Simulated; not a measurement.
# GaSiH: results and run times by method

GaSiH has 3 atoms, and is taken here as neutral and with spin multiplicity 1. A run at the CCSD(T)/def2-QZVPP level (189 basis functions) took 28 s, on 1 thread of an Arm Neoverse V1. Every run below took under five minutes.

Neighbour distances: Ga–Si 2.30 Å, Ga–H 1.58 Å. Single points, computed with an electronic-structure code. Settings: def2-QZVPP (189 functions). Each run used 1 thread of an Arm Neoverse V1.

| Method | Energy (hartree) | Correlation energy (hartree) | Wall time | Notes |
| --- | --- | --- | --- | --- |
| BLYP | −2214.99763 | – | 38 s | unrestricted |
| PBE | −2214.48012 | – | 40 s | unrestricted |
| B97M-V | −2214.46691 | – | 1.9 min | unrestricted |
| r²SCAN | −2214.87727 | – | 1.9 min | unrestricted |
| HF | −2212.73733 | – | 42 s | unrestricted |
| B3LYP | −2214.98744 | – | 31 s | unrestricted |
| PBE0 | −2214.53690 | – | 59 s | unrestricted |
| ωB97M-V | −2214.77715 | – | 86 s | unrestricted |
| B2PLYP | −2214.37321 | – | 52 s | 19 frozen orbitals; unrestricted |
| CCSD(T) | −2212.90835 | −0.20622 | 28 s | 19 frozen orbitals |

No ratio to PBE is drawn for the higher levels, because of different settings or searches for a lower state. ⟨S²⟩ of the unrestricted determinant reaches 1.03, against 0.00 for a pure spin state.

The CCSD(T) run was launched with `dft run in.yaml --threads 1 --pin off --events-out ev --progress --plain --max-ram 2393MiB`.

Times are wall-clock times, each measured once on a shared host, where other jobs can slow it. The times of the program are those of a development build of December 2026. Unless noted, its times include a search for a lower state from other starts. The results hold for the settings shown, and need not be converged.
